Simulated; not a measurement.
# GeS2: results and run times by method

GeS2 has 3 atoms, and is taken here with a charge of +2 and with spin multiplicity 1. A run at the RPA@HF/def2-mTZVPP level (90 basis functions) finished in 2.1 s, on 4 threads of an Arm Neoverse V1.

Neighbour distances: Ge–S 2.30 Å, S–S 2.01 Å. Single points, run with an electronic-structure code. Hardware for each run: 4 threads of an Arm Neoverse V1.

| Method | Basis | Energy (hartree) | Correlation energy (hartree) | Wall time | Notes |
| --- | --- | --- | --- | --- | --- |
| r²SCAN-D4 | 6-31G (53 functions) | −2871.97766 | – | 2.4 s |  |
| RPA@HF | def2-mTZVPP (90 functions) | −2870.12656 | −0.49103 | 2.1 s | 19 frozen orbitals |

No ratio is drawn from the two times, since the runs differ in settings.

The RPA@HF/def2-mTZVPP run was launched with `dft run in.yaml --threads 4 --pin off --events-out ev --progress --plain --max-ram 3916MiB`.

Times are wall-clock times, each measured once on a shared host, where other jobs can slow it. The times of the program are those of a development build of December 2026. Unless noted, its times include a search for a lower state from other starts. Results belong to these settings; their convergence is not shown here.
